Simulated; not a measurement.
# CH4Cl2OSi at 11 levels of theory: results, times and hardware

CH4Cl2OSi (SMILES CO[SiH](Cl)Cl) has 9 atoms, and is taken here as neutral and with spin multiplicity 1. A run at the CCSD(T)/def2-TZVPP level (244 basis functions) took 2.1 min, on 4 threads of an Arm Neoverse V1. Every run below took under five minutes.

Neighbour distances include: Si–Cl 2.04 Å, Si–O 1.61 Å, C–O 1.42 Å, Si–H 1.47 Å. Single points, run with an electronic-structure code. Hardware for each run: 4 threads of an Arm Neoverse V1.

| Method | Basis | Energy (hartree) | Correlation energy (hartree) | HOMO–LUMO gap (eV) | Dipole (D) | Wall time | Notes |
| --- | --- | --- | --- | --- | --- | --- | --- |
| BLYP-D4 | def2-TZVPP (244 functions) | −1325.83273 | – | 6.98 | – | 2.0 s |  |
| revPBE-D4 | def2-TZVPP (244 functions) | −1325.61197 | – | 7.04 | – | 2.1 s |  |
| B97M-V | def2-TZVPP (244 functions) | −1325.52904 | – | 7.80 | – | 10 s |  |
| r²SCAN-D4 | def2-TZVPP (244 functions) | −1325.71804 | – | 7.76 | 1.41 | 4.7 s | also forces |
| HSE06-D4 | def2-TZVPP (244 functions) | −1325.28731 | – | 8.71 | – | 3.6 s |  |
| PBE0-D4 | def2-TZVPP (244 functions) | −1325.31545 | – | 9.49 | – | 3.3 s |  |
| r²SCAN0-D4 | def2-TZVPP (244 functions) | −1325.69462 | – | 10.00 | – | 5.5 s |  |
| PBE-QIDH | def2-TZVPP (244 functions) | −1325.04580 | – | – | – | 5.5 s | 17 frozen orbitals |
| MP2 | def2-QZVPP (444 functions) | −1324.25612 | −0.98331 | – | – | 18 s | 17 frozen orbitals |
| RPA@PBE | def2-TZVPP (244 functions) | −1324.64790 | −1.47867 | – | – | 4.9 s | 17 frozen orbitals |
| CCSD(T) | def2-TZVPP (244 functions) | −1324.22587 | −0.99360 | – | – | 2.1 min | 17 frozen orbitals |

With matching settings and hardware, PBE-QIDH/def2-TZVPP took about 2.7 times as long as BLYP-D4/def2-TZVPP, RPA@PBE/def2-TZVPP about 2.4 times and CCSD(T)/def2-TZVPP about 61 times. No ratio to BLYP-D4/def2-TZVPP is drawn for r²SCAN-D4/def2-TZVPP or MP2/def2-QZVPP, since the runs differ in settings.

The CCSD(T)/def2-TZVPP run was launched with `dft run in.yaml --threads 4 --pin off --events-out ev --progress --plain --max-ram 10444MiB`.

Times are wall-clock times, each measured once on a host shared with other jobs, which makes it rough. The program was a development build of December 2026, and later builds may differ in speed. Unless noted, its times include a search for a lower state from other starts. The results hold for the settings shown, and need not be converged.
